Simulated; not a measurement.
# How long does CCSD(T) take for ZnAlH2?

ZnAlH2 has 4 atoms, and is taken here as neutral and with spin multiplicity 2. A run at the CCSD(T)/def2-TZVPP level (134 basis functions) took 39 s, on 2 threads of an Arm Neoverse V1. Every run below took under a minute.

Neighbour distances: Zn–Al 2.66 Å, Zn–H 1.55 to 1.70 Å. Single points, run with an electronic-structure code. Settings: def2-TZVPP (134 functions); unrestricted. Each run used 2 threads of an Arm Neoverse V1.
- PBE-D4: 4.2 s; energy −2022.55055 hartree
- r²SCAN-D4: 11 s; energy −2022.90912 hartree
- B3LYP-D4: 4.1 s; energy −2023.03544 hartree
- PBE0-D4: 4.6 s; energy −2022.58920 hartree
- ωB97M-V: 15 s; energy −2022.82826 hartree
- CCSD(T) (14 frozen orbitals): 39 s; energy −2021.38450 hartree, correlation energy −0.56890 hartree

No ratio to PBE-D4 is drawn for the higher levels, because of different settings or searches for a lower state.

The CCSD(T) run was launched with `dft run in.yaml --threads 2 --pin off --events-out ev --progress --plain --max-ram 4352MiB`.

Each time is the wall time of a single run on a host shared with other jobs, which makes it rough. The times of the program are those of a development build of December 2026. Unless noted, its times include a search for a lower state from other starts. The results hold for the settings shown, and need not be converged.
